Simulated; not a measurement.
# C3H7NO at 2 levels of theory: results, times and hardware

C3H7NO has 12 atoms, and is taken here with a charge of +1 and with spin multiplicity 2. A run at the B97/def2-TZVPP level (253 basis functions) finished in 35 s, on 4 threads of an Arm Neoverse V1. Every run below took under a minute.

Neighbour distances: C–O 1.33 to 1.42 Å, C–N 1.26 to 1.44 Å, C–H 1.09 to 1.10 Å. Single point, run with an electronic-structure code. Settings: def2-TZVPP (253 functions); unrestricted. B97 took 35 s on 4 threads of an Arm Neoverse V1. Result: energy −248.15012 hartree.

Another geometry was used too. Neighbour distances: C–O 1.49 to 1.59 Å, C–N 1.41 to 1.61 Å, C–H 1.22 to 1.23 Å. The geometry need not be a minimum. Single point with forces, run with an electronic-structure code. Settings: def2-SVPD (159 functions); unrestricted. SVWN5 took 6.5 s on 4 threads of an Arm Neoverse V1. Result: energy −245.77363 hartree.

The B97/def2-TZVPP run was launched with `dft run in.yaml --threads 4 --pin off --events-out ev --progress --plain --max-ram 10444MiB`.

Each time is the wall time of a single run on a host shared with other jobs, which makes it rough. The program was a development build of December 2026, and later builds may differ in speed. Unless noted, its times include a search for a lower state from other starts. Results belong to these settings; their convergence is not shown here.
